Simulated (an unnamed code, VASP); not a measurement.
# BaCdSe2: results and run times by method

The system is a crystal of composition BaCdSe2. A run at the HSE06 level (4 atoms, 4×4×4 k mesh) needed 5.4 min in the unnamed code, on 2 threads of an Arm Neoverse N1.

Cell: 4 atoms, space group P4/mmm, edges of 4.435, 4.435 and 6.252 Å, angles of 90°, 30.74 Å³ per atom. Single points with forces and stress, run with the unnamed code. Settings: no spin polarisation.

| Method | Basis | k mesh | Gap (eV) | Pressure (GPa) | Wall time | Hardware | Notes |
| --- | --- | --- | --- | --- | --- | --- | --- |
| PBE | PAW, 420 eV | 4×4×4 | none | 0.8 | 3.6 s | 4 threads, Arm Neoverse N1 | also fields on a grid |
| r²SCAN | PAW, 500 eV | 6×6×4 | none | 0.0 | 28 s | 2 threads, Arm Neoverse N1 | also bands on a path and fields on a grid |
| HSE06 | PAW, 420 eV | 4×4×4 | none | −0.1 | 5.4 min | 2 threads, Arm Neoverse N1 | also bands on a path |

No ratio to PBE is drawn for r²SCAN or HSE06, since the runs differ in hardware and settings.

Starting cell: 4 atoms, space group P4/mmm, edges of 4.461, 4.461 and 6.291 Å, angles of 90°, 31.30 Å³ per atom. Relaxation of cell and atoms, run with VASP 6.6.1. Settings: plane waves to 550 eV with PAW (Ba_sv, Cd, Se); a 6×6×4 k mesh; no spin polarisation. r²SCAN result: relaxed volume 31.10 Å³/atom, no gap.

r²SCAN includes a first relaxation with PBE.

The HSE06 run was launched with `dft run input.yaml --threads 2 --pin off --max-ram 2211MiB --backend cpu --events-out ev --progress --plain --runs-dir out`.

Each time is the wall time of a single run on a shared host, where other jobs can slow it. The times of the unnamed code are those of a development build of December 2026. Results belong to these settings; their convergence is not shown here.
